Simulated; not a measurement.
# How long does CCSD(T) take for C2H8GaN?

C2H8GaN has 12 atoms, and is taken here as neutral and with spin multiplicity 1. A run at the CCSD(T)/def2-TZVPP level (253 basis functions) needed 77 s, on 8 threads of an Intel Xeon Platinum 8259CL (Cascade Lake). Every run below took under five minutes.

Neighbour distances include: Ga–N 1.82 Å, Ga–C 1.97 Å, C–C 1.53 Å, Ga–H 1.57 Å. The geometry need not be a minimum. Single points, computed with an electronic-structure code. Hardware for each run: 8 threads of an Intel Xeon Platinum 8259CL (Cascade Lake).

| Method | Basis | Energy (hartree) | Correlation energy (hartree) | HOMO–LUMO gap (eV) | Wall time | Notes |
| --- | --- | --- | --- | --- | --- | --- |
| BLYP-D4 | def2-TZVPP (253 functions) | −2060.71638 | – | – | 1.7 s |  |
| PBE-D4 | def2-TZVPP (253 functions) | −2060.23045 | – | – | 1.8 s |  |
| B97M-V | def2-TZVPP (253 functions) | −2060.32586 | – | – | 5.5 s |  |
| r²SCAN-D4 | def2-TZVPP (253 functions) | −2060.61074 | – | – | 3.0 s |  |
| HF | STO-3G (41 functions) | −2034.11126 | – | – | 0.20 s |  |
| B3LYP-D4 | def2-TZVPP (253 functions) | −2060.77608 | – | – | 2.4 s |  |
| PBE0-D4 | def2-TZVPP (253 functions) | −2060.28979 | – | 6.78 | 2.6 s |  |
| ωB97M-V | def2-TZVPP (253 functions) | −2060.51972 | – | – | 5.5 s |  |
| PBE-QIDH | def2-TZVPP (253 functions) | −2059.93092 | – | – | 4.4 s | 12 frozen orbitals |
| MP2 | def2-QZVPP (500 functions) | −2059.30114 | −1.09551 | – | 18 s | 12 frozen orbitals |
| RPA@PBE | def2-TZVPP (253 functions) | −2059.42273 | −1.32309 | – | 4.5 s | 12 frozen orbitals |
| CCSD(T) | def2-TZVPP (253 functions) | −2059.03279 | −0.87444 | – | 77 s | 12 frozen orbitals |

At the same numerical settings on the same kind of machine, PBE-QIDH/def2-TZVPP took about 2.4 times as long as PBE-D4/def2-TZVPP, RPA@PBE/def2-TZVPP about 2.5 times and CCSD(T)/def2-TZVPP about 43 times. No ratio to PBE-D4/def2-TZVPP is drawn for MP2/def2-QZVPP, since the runs differ in settings.

The CCSD(T)/def2-TZVPP run was launched with `dft run in.yaml --threads 8 --pin off --events-out ev --progress --plain --max-ram 19148MiB`.

Each time is the wall time of a single run on a host shared with other jobs, which makes it rough. The times of the program are those of a development build of December 2026. Unless noted, its times include a search for a lower state from other starts. The results hold for the settings shown, and need not be converged.
